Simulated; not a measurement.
C5H5N3 at 2 levels of theory: results, times and hardware

C5H5N3 (SMILES N=Cc1cnccn1) has 13 atoms, and is taken here as neutral and with spin multiplicity 1. A run at the r²SCAN-D4/def2-SVP level (137 basis functions) took 1.4 s, on 4 threads of an Arm Neoverse V2. Every run below took under ten seconds.

Neighbour distances: C–N 1.26 to 1.33 Å, C–C 1.39 to 1.46 Å, N–H 1.02 Å, C–H 1.08 to 1.10 Å. Single points, run with an electronic-structure code. Each run used 4 threads of an Arm Neoverse V2.

Method     Basis                     Energy (hartree)  Wall time  Notes
r²SCAN-D4  def2-SVP (137 functions)  −357.29654        1.4 s      no search from other starts
HF         STO-3G (45 functions)     −351.07153        0.14 s

No ratio is drawn from the two times, since the runs differ in settings.

The r²SCAN-D4/def2-SVP run was launched with:
    dft run input.yaml --threads 4 --pin off --max-ram 7830MiB --events-out events.jsonl --progress --plain --runs-dir runs

Times are wall-clock times, each measured once on a shared host, where other jobs can slow it. The times of the program are those of a development build of December 2026. Unless noted, its times include a search for a lower state from other starts. Results belong to these settings; their convergence is not shown here.
